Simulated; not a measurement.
# Timings for Li2H: LC-ωPBE and B97

Li2H has 3 atoms, and is taken here as neutral and with spin multiplicity 4, which need not be its ground state. A run at the B97/def2-SVPD level (32 basis functions) took 1.9 s, on 4 threads of an Intel Xeon 6975P-C (Granite Rapids). Every run below took under ten seconds.

Neighbour distances: Li–Li 2.60 Å, Li–H 1.70 Å. Single points, computed with an electronic-structure code. Settings: unrestricted; no search from other starts. Each one ran with 4 threads of an Intel Xeon 6975P-C (Granite Rapids).

| Method | Basis | Energy (hartree) | Dipole (D) | Wall time | Notes |
| --- | --- | --- | --- | --- | --- |
| B97 | def2-SVPD (32 functions) | −15.40419 | – | 1.9 s |  |
| LC-ωPBE | def2-SVP (23 functions) | −15.36764 | 3.22 | 0.65 s | scalar-relativistic; also forces |

No ratio is drawn from the two times, since the runs differ in settings.

The B97/def2-SVPD run was launched with `dft run in.yaml --threads 4 --pin off --events-out ev --progress --plain --max-ram 3916MiB`.

Times are wall-clock times, each measured once on a shared host, where other jobs can slow it. The times of the program are those of a development build of December 2026. Results belong to these settings; their convergence is not shown here.
